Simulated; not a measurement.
# How long does r²SCAN take for Sc2F3?

The system is a crystal of composition Sc2F3. A relaxation of cell and atoms at the r²SCAN level (5 atoms, 6×6×6 k mesh) took 6.1 min, on 1 thread of an Intel Xeon Platinum 8259CL (Cascade Lake). Every run below took under ten minutes.

Starting cell: 5 atoms, space group R-3m, edges of 7.857 Å, angles of 24.2°, 14.29 Å³ per atom. Relaxations of cell and atoms, computed with an electronic-structure code. Further output: populations. Settings: a 6×6×6 k mesh; spin-polarised.

| Method | Basis | Relaxed volume (Å³/atom) | Gap (eV) | Net moment (μB) | Wall time | Hardware |
| --- | --- | --- | --- | --- | --- | --- |
| PBE | PAW, 420 eV | 15.21 | none | 0.47 | 2.6 min | 1 thread, Arm Neoverse V1 |
| r²SCAN | PAW, 500 eV | 14.06 | none | 2.86 | 6.1 min | 1 thread, Intel Xeon Platinum 8259CL (Cascade Lake) |

No ratio is drawn from the two times, since the runs differ in hardware and settings.

The r²SCAN run was launched with `dft run input.yaml --threads 1 --pin off --max-ram 2560MiB --backend cpu --events-out ev --progress --plain --runs-dir out`.

Each time is the wall time of a single run on a shared host, where other jobs can slow it. The program was a development build of December 2026, and later builds may differ in speed. Some runs may not have reached the lowest state. The results hold for the settings shown, and need not be converged.
